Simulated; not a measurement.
# SiH3S2Cl at 11 levels of theory: results, times and hardware

SiH3S2Cl (SMILES S[SiH](S)Cl) has 7 atoms, and is taken here as neutral and with spin multiplicity 1. A run at the CCSD(T)/def2-TZVPP level (210 basis functions) finished in 92 s, on 2 threads of an Arm Neoverse V1. Every run below took under five minutes.

Neighbour distances: Si–Cl 2.05 Å, Si–S 2.12 Å, S–H 1.34 Å, Si–H 1.48 Å. Single points, computed with an electronic-structure code. Each one ran with 2 threads of an Arm Neoverse V1.

| Method | Basis | Energy (hartree) | Correlation energy (hartree) | HOMO–LUMO gap (eV) | Dipole (D) | Wall time | Notes |
| --- | --- | --- | --- | --- | --- | --- | --- |
| LDA | def2-TZVPP (210 functions) | −1542.64419 | – | 5.29 | – | 1.9 s |  |
| revPBE-D4 | def2-TZVPP (210 functions) | −1547.77580 | – | 5.39 | – | 3.2 s |  |
| B97M-V | def2-TZVPP (210 functions) | −1547.65283 | – | 5.94 | – | 15 s |  |
| r²SCAN-D4 | def2-TZVPP (210 functions) | −1547.93944 | – | 5.97 | 1.16 | 9.0 s | also forces |
| HSE06-D4 | def2-TZVPP (210 functions) | −1547.47415 | – | 6.76 | – | 6.5 s |  |
| PBE0-D4 | def2-TZVPP (210 functions) | −1547.50358 | – | 7.54 | – | 5.5 s |  |
| ωB97X-V | def2-TZVPP (210 functions) | −1547.81157 | – | 12.06 | – | 14 s |  |
| PBE-QIDH | def2-TZVPP (210 functions) | −1547.15868 | – | – | – | 8.5 s | 20 frozen orbitals |
| MP2 | def2-QZVPP (370 functions) | −1546.17892 | −0.72632 | – | – | 23 s | 20 frozen orbitals |
| RPA@PBE | def2-TZVPP (210 functions) | −1546.48845 | −1.13527 | – | – | 7.5 s | 20 frozen orbitals |
| CCSD(T) | def2-TZVPP (210 functions) | −1546.16440 | −0.75604 | – | – | 92 s | 20 frozen orbitals |

On like hardware and at like settings, PBE-QIDH/def2-TZVPP took about 4.6 times as long as LDA/def2-TZVPP, RPA@PBE/def2-TZVPP about 4.1 times and CCSD(T)/def2-TZVPP about 49 times. No ratio to LDA/def2-TZVPP is drawn for r²SCAN-D4/def2-TZVPP or MP2/def2-QZVPP, since the runs differ in settings.

The CCSD(T)/def2-TZVPP run was launched with `dft run in.yaml --threads 2 --pin off --events-out ev --progress --plain --max-ram 4352MiB`.

Each time is the wall time of a single run on a shared host, where other jobs can slow it. The program was a development build of December 2026, and later builds may differ in speed. Unless noted, its times include a search for a lower state from other starts. Results belong to these settings; their convergence is not shown here.
